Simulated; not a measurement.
# What PBE and PBE0 cost for Al7H5

Al7H5 has 12 atoms, and is taken here with a charge of −1 and with spin multiplicity 2. A run at the PBE0-D4/def2-TZVPD level (346 basis functions) finished in 59 s, on 4 threads of an Arm Neoverse V2, building on an earlier run.

Neighbour distances: Al–Al 2.54 to 3.00 Å, Al–H 1.61 to 1.84 Å. Single points, run with an electronic-structure code. Settings: def2-TZVPD (346 functions); unrestricted; no search from other starts; started from an earlier run. Each run used 4 threads of an Arm Neoverse V2.

| Method | Energy (hartree) | Wall time | Notes |
| --- | --- | --- | --- |
| PBE-D4 | −1699.25966 | 21 s | also forces |
| r²SCAN-D4 | −1700.00390 | 47 s |  |
| PBE0-D4 | −1699.40676 | 59 s |  |

No ratio to PBE-D4 is drawn for r²SCAN-D4 or PBE0-D4, since the runs differ in settings.

The PBE0-D4 run was launched with `dft run in.yaml --threads 4 --pin off --events-out ev --progress --plain --max-ram 6963MiB`.

Each time is the wall time of a single run on a shared host, where other jobs can slow it. The program was a development build of December 2026, and later builds may differ in speed. The results hold for the settings shown, and need not be converged.
